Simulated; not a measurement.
The cost of calculations on SiPNH6O

SiPNH6O (SMILES N[SiH2]OP) has 10 atoms, and is taken here as neutral and with spin multiplicity 1. A run at the CCSD(T)/def2-TZVPP level (230 basis functions) needed 2.4 min, on 2 threads of an Arm Neoverse V1. Every run below took under five minutes.

Neighbour distances include: P–O 1.64 Å, Si–O 1.66 Å, Si–N 1.70 Å, P–H 1.42 to 1.43 Å. Single points, computed with an electronic-structure code. Each one ran with 2 threads of an Arm Neoverse V1.

Method     Basis                       Energy (hartree)  Correlation energy (hartree)  HOMO–LUMO gap (eV)  Dipole (D)  Wall time  Notes
LDA        def2-TZVPP (230 functions)  −761.13910        –                             4.64                –           1.9 s
revPBE-D4  def2-TZVPP (230 functions)  −764.43224        –                             4.86                –           3.2 s
B97M-V     def2-TZVPP (230 functions)  −764.39189        –                             5.40                –           17 s
r²SCAN-D4  def2-TZVPP (230 functions)  −764.46615        –                             5.36                1.46        8.0 s      also forces
HSE06-D4   def2-TZVPP (230 functions)  −764.17110        –                             6.18                –           5.5 s
LC-ωPBE    def2-TZVPP (230 functions)  −764.31756        –                             11.93               –           3.8 s
PBE0-D4    def2-TZVPP (230 functions)  −764.19164        –                             6.96                –           4.4 s
PBE-QIDH   def2-TZVPP (230 functions)  −764.00142        –                             –                   –           8.5 s      12 frozen orbitals
MP2        def2-QZVPP (434 functions)  −763.45941        −0.78482                      –                   –           30 s       12 frozen orbitals
RPA@PBE    def2-TZVPP (230 functions)  −763.81468        −1.22478                      –                   –           8.0 s      12 frozen orbitals
CCSD(T)    def2-TZVPP (230 functions)  −763.44786        −0.80017                      –                   –           2.4 min    12 frozen orbitals

At the same numerical settings on the same kind of machine, PBE-QIDH/def2-TZVPP took about 4.5 times as long as LDA/def2-TZVPP, RPA@PBE/def2-TZVPP about 4.2 times and CCSD(T)/def2-TZVPP about 76 times. No ratio to LDA/def2-TZVPP is drawn for r²SCAN-D4/def2-TZVPP or MP2/def2-QZVPP, since the runs differ in settings.

The CCSD(T)/def2-TZVPP run was launched with:
    dft run in.yaml --threads 2 --pin off --events-out ev --progress --plain --max-ram 4352MiB

Each time is the wall time of a single run on a host shared with other jobs, which makes it rough. The program was a development build of December 2026, and later builds may differ in speed. Unless noted, its times include a search for a lower state from other starts. The results hold for the settings shown, and need not be converged.
